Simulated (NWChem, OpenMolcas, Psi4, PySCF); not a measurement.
What PBE and MP3 cost for C3O2

C3O2 (SMILES O=C=C=C=O) has 5 atoms, and is taken here as neutral and with spin multiplicity 3, which need not be its ground state. A run at the MP3/6-311+G** level (110 basis functions) finished in 29 s in Psi4, on 1 thread of an Intel Xeon 6975P-C (Granite Rapids).

Neighbour distances: C–O 1.16 Å, C–C 1.27 Å. Single points, run with Psi4 1.11. Settings: 6-311+G** (110 functions); unrestricted.

Method      Energy (hartree)  Correlation energy (hartree)  Wall time  Hardware                                               Notes
BLYP        −264.62712        –                             29 s       1 thread, Intel Xeon Platinum 8488C (Sapphire Rapids)  also forces
PBE         −264.37597        –                             31 s       1 thread, Intel Xeon Platinum 8488C (Sapphire Rapids)  also forces
r²SCAN      −264.52478        –                             2.6 min    1 thread, Intel Xeon Platinum 8488C (Sapphire Rapids)  also forces
HF          −263.21841        –                             11 s       1 thread, AMD EPYC 7R43 (Zen 3)                        also forces
B3LYP       −264.65772        –                             52 s       1 thread, AMD EPYC 7R43 (Zen 3)                        also forces
PBE0        −264.35818        –                             38 s       1 thread, AMD EPYC 7R43 (Zen 3)
ωB97M-V     −264.57344        –                             3.5 min    1 thread, Intel Xeon Platinum 8259CL (Cascade Lake)
DSD-PBEP86  −264.15116        –                             23 s       1 thread, Intel Xeon 6975P-C (Granite Rapids)          5 frozen orbitals; density fitting for correlation
MP2         −263.93605        −0.71764                      14 s       1 thread, AMD EPYC 7R43 (Zen 3)                        5 frozen orbitals
MP3         −263.93665        −0.71824                      29 s       1 thread, Intel Xeon 6975P-C (Granite Rapids)          5 frozen orbitals

On like hardware and at like settings, r²SCAN took about 5.5 times as long as BLYP. No ratio to BLYP is drawn for the other higher levels, since the runs differ in hardware and settings. ⟨S²⟩ of the unrestricted determinant reaches 2.17, against 2.00 for a pure spin state.

The geometry is the same as above. Single points, run with PySCF 2.14.0. Settings: 6-311+G** (110 functions); unrestricted. Each run used 1 thread of an Arm Neoverse V2.

Method  Energy (hartree)  Notes
PBE     −264.37597
r²SCAN  −264.52479
PBE0    −264.35818
B2PLYP  −264.42546        5 frozen orbitals

The geometry is the same as above. Single points, run with NWChem 7.3.0. Settings: 6-311+G** (110 functions); unrestricted.

Method  Energy (hartree)  Hardware                                               Notes
PBE     −264.37586        1 thread, Intel Xeon Platinum 8488C (Sapphire Rapids)
M06-L   −264.63060        1 thread, AMD EPYC 7R43 (Zen 3)
B3LYP   −264.65760        1 thread, AMD EPYC 7R43 (Zen 3)
B2PLYP  −264.42533        1 thread, Intel Xeon Platinum 8559C (Emerald Rapids)   5 frozen orbitals

At the same numerical settings on the same kind of machine, B3LYP took about as long as M06-L. No ratio to M06-L is drawn for B2PLYP, since the runs differ in hardware.

The geometry is the same as above. Single points, run with OpenMolcas 26.06. Settings: 6-311+G** (110 functions); unrestricted. Hardware for each run: 1 thread of an Arm Neoverse V2.

Method  Energy (hartree)
PBE     −264.37597
r²SCAN  −264.52477
HF      −263.22396
PBE0    −264.35818

The MP3 run was launched with:
    psi4 -i c3o2.inp -o c3o2.out -n 1

Each time is the wall time of a single run on a shared host, where other jobs can slow it. The results hold for the settings shown, and need not be converged.
